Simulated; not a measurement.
# What MP2 and CCSD(T) cost for CH6AlOSn

CH6AlOSn (SMILES [CH3][SnH]1[OH+][AlH]1) has 10 atoms, and is taken here with a charge of +1 and with spin multiplicity 1. A run at the CCSD(T)/def2-SVP level (102 basis functions) took 15 s, on 2 threads of an Intel Xeon at 2.5 GHz (Skylake/Cascade Lake).

Neighbour distances include: Al–Sn 2.59 Å, Sn–O 2.38 Å, Sn–C 2.14 Å, Al–O 1.75 Å. Single points, computed with an electronic-structure code. Settings: core potential. Each run used 2 threads of an Intel Xeon at 2.5 GHz (Skylake/Cascade Lake).
- MP2 (def2-TZVPP, 238 functions; 11 frozen orbitals): 12 s; energy −572.16457 hartree, correlation energy −0.80402 hartree
- CCSD(T) (def2-SVP, 102 functions; 11 frozen orbitals): 15 s; energy −571.67564 hartree, correlation energy −0.55008 hartree

No cost ratio is given, since the runs differ in settings.

The CCSD(T)/def2-SVP run was launched with `dft run input.yaml --threads 2 --pin off --max-ram 4350MiB --events-out events.jsonl --progress --plain --runs-dir runs`.

Each time is the wall time of a single run on a shared host, where other jobs can slow it. The program was a development build of December 2026, and later builds may differ in speed. Unless noted, its times include a search for a lower state from other starts. The results hold for the settings shown, and need not be converged.
